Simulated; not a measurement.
SnSiNH7O at 2 levels of theory: results, times and hardware

SnSiNH7O has 11 atoms, and is taken here as neutral and with spin multiplicity 1. A run at the r²SCAN-D4/def2-SVP level (107 basis functions) took 1.9 s, on 2 threads of an Arm Neoverse V2. Every run below took under ten seconds.

Neighbour distances include: Sn–O 2.53 Å, Si–O 1.66 Å, Si–N 1.71 Å, Sn–H 1.83 Å. Single points, computed with an electronic-structure code. Each run used 2 threads of an Arm Neoverse V2.

Method     Basis                     Energy (hartree)  Wall time  Notes
r²SCAN-D4  def2-SVP (107 functions)  −637.79519        1.9 s      no search from other starts; core potential
HF         STO-3G (53 functions)     −6380.51422       0.38 s

No ratio is drawn from the two times, since the runs differ in settings.

The r²SCAN-D4/def2-SVP run was launched with:
    dft run input.yaml --threads 2 --pin off --max-ram 4350MiB --events-out events.jsonl --progress --plain --runs-dir runs

Each time is the wall time of a single run on a host shared with other jobs, which makes it rough. The times of the program are those of a development build of December 2026. Unless noted, its times include a search for a lower state from other starts. The results hold for the settings shown, and need not be converged.
